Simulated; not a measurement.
# How long does B3LYP take for C2H10BN?

C2H10BN has 14 atoms, and is taken here as neutral and with spin multiplicity 1. A geometry optimisation at the B3LYP-D4/def2-SVP level (106 basis functions) took 55 s, on 2 threads of an Arm Neoverse V1.

Neighbour distances at the start: B–C 1.57 Å, N–H 1.02 to 1.04 Å, C–H 1.10 to 1.11 Å, B–H 1.20 Å. No bond of normal length joins C2H7B and NH3, which come within 1.87 Å. Geometry optimisation, run with an electronic-structure code. Settings: def2-SVP (106 functions). B3LYP-D4 took 55 s on 2 threads of an Arm Neoverse V1. Result: energy −161.76127 hartree, dipole 5.00 D.

Neighbour distances at the start: B–C 1.58 Å, N–H 1.03 to 1.04 Å, C–H 1.10 to 1.11 Å, B–H 1.20 Å. No bond of normal length joins C2H7B and NH3, which come within 1.87 Å. Geometry optimisation, run with an electronic-structure code. Settings: 6-31G* (80 functions). PBE took 33 s on 1 thread of an Arm Neoverse V1. Result: energy −161.57373 hartree, dipole 0.92 D.

The B3LYP-D4/def2-SVP run was launched with `dft run input.yaml --threads 2 --pin off --max-ram 3072MiB --backend cpu --events-out ev --progress --plain --runs-dir out`.

Each time is the wall time of a single run on a shared host, where other jobs can slow it. The times of the program are those of a development build of December 2026. Unless noted, its times include a search for a lower state from other starts. Results belong to these settings; their convergence is not shown here.
